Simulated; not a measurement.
The cost of calculations on C2HPSi

C2HPSi (SMILES [Si]=C1C=P1) has 5 atoms, and is taken here as neutral and with spin multiplicity 1. A run at the r²SCAN-D4/def2-SVP level (69 basis functions) finished in 0.95 s, on 1 thread of an Intel Xeon 6975P-C (Granite Rapids). Every run below took under ten seconds.

Neighbour distances: C–P 1.71 to 2.21 Å, Si–C 1.77 Å, C–C 1.35 Å, C–H 1.07 Å. Single points, computed with an electronic-structure code. Each one ran with 1 thread of an Intel Xeon 6975P-C (Granite Rapids).

Method     Basis                    Energy (hartree)  HOMO–LUMO gap (eV)  Wall time  Notes
r²SCAN-D4  def2-SVP (69 functions)  −707.14608        0.96                0.95 s     no search from other starts
HF         STO-3G (29 functions)    −697.64752        –                   0.20 s

No cost ratio is given, since the runs differ in settings.

The r²SCAN-D4/def2-SVP run was launched with:
    dft run input.yaml --threads 1 --pin off --max-ram 2610MiB --events-out events.jsonl --progress --plain --runs-dir runs

Times are wall-clock times, each measured once on a host shared with other jobs, which makes it rough. The times of the program are those of a development build of December 2026. Unless noted, its times include a search for a lower state from other starts. The results hold for the settings shown, and need not be converged.
